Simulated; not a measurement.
# The cost of calculations on BSi2H5F2

BSi2H5F2 has 10 atoms, and is taken here as neutral and with spin multiplicity 1. A run at the r²SCAN-D4/def2-SVP level (103 basis functions) needed 0.90 s, on 2 threads of an Intel Xeon 6975P-C (Granite Rapids). Every run below took under ten seconds.

Neighbour distances include: Si–F 1.61 Å, B–Si 1.91 Å, B–F 1.34 Å, Si–H 1.45 to 1.48 Å. No bond of normal length joins BSiH2F and SiH3F, which come within 2.90 Å. Single points, computed with an electronic-structure code. Hardware for each run: 2 threads of an Intel Xeon 6975P-C (Granite Rapids).
- r²SCAN-D4 (def2-SVP, 103 functions; no search from other starts): 0.90 s; energy −805.98848 hartree, HOMO–LUMO gap 1.57 eV
- HF (STO-3G, 38 functions): 0.12 s; energy −794.49660 hartree

No cost ratio is given, since the runs differ in settings.

The r²SCAN-D4/def2-SVP run was launched with `dft run input.yaml --threads 2 --pin off --max-ram 4350MiB --events-out events.jsonl --progress --plain --runs-dir runs`.

Times are wall-clock times, each measured once on a shared host, where other jobs can slow it. The program was a development build of December 2026, and later builds may differ in speed. Unless noted, its times include a search for a lower state from other starts. The results hold for the settings shown, and need not be converged.
